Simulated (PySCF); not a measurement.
# The cost of calculations on CH9NSeSi2

CH9NSeSi2 (SMILES NC[SiH2][Se][SiH3]) has 14 atoms, and is taken here as neutral and with spin multiplicity 1. An NMR calculation at the PBE0/pcSseg-1 level (168 basis functions) finished in 54 s in PySCF, on 1 thread of an Arm Neoverse N1.

Neighbour distances include: Si–Se 2.28 to 2.30 Å, Si–C 1.93 Å, C–N 1.45 Å, Si–H 1.45 to 1.46 Å. NMR calculation with field gradients and fields on a grid, computed with PySCF 2.14.0 (with in-house routines). Settings: pcSseg-1 (168 functions); density fitting. PBE0 took 54 s on 1 thread of an Arm Neoverse N1. Result: mean C shielding 158.4 ppm, mean H shielding 28.26 ppm, HOMO–LUMO gap 6.23 eV.

Another geometry was used too. Neighbour distances include: Si–Se 2.28 to 2.30 Å, Si–C 1.90 Å, C–N 1.46 Å, Si–H 1.49 to 1.50 Å. TDDFT calculation with polarisability, run with PySCF 2.14.0 (with in-house routines). Settings: def2-SVPD (201 functions); density fitting; continuum solvent, dimethylsulfoxide. CAM-B3LYP (6 singlets) took 34 s on 1 thread of an Arm Neoverse V1. Result: lowest singlet excitation 5.45 eV, HOMO–LUMO gap 8.52 eV.

Times are wall-clock times, each measured once on a host shared with other jobs, which makes it rough. The results hold for the settings shown, and need not be converged.
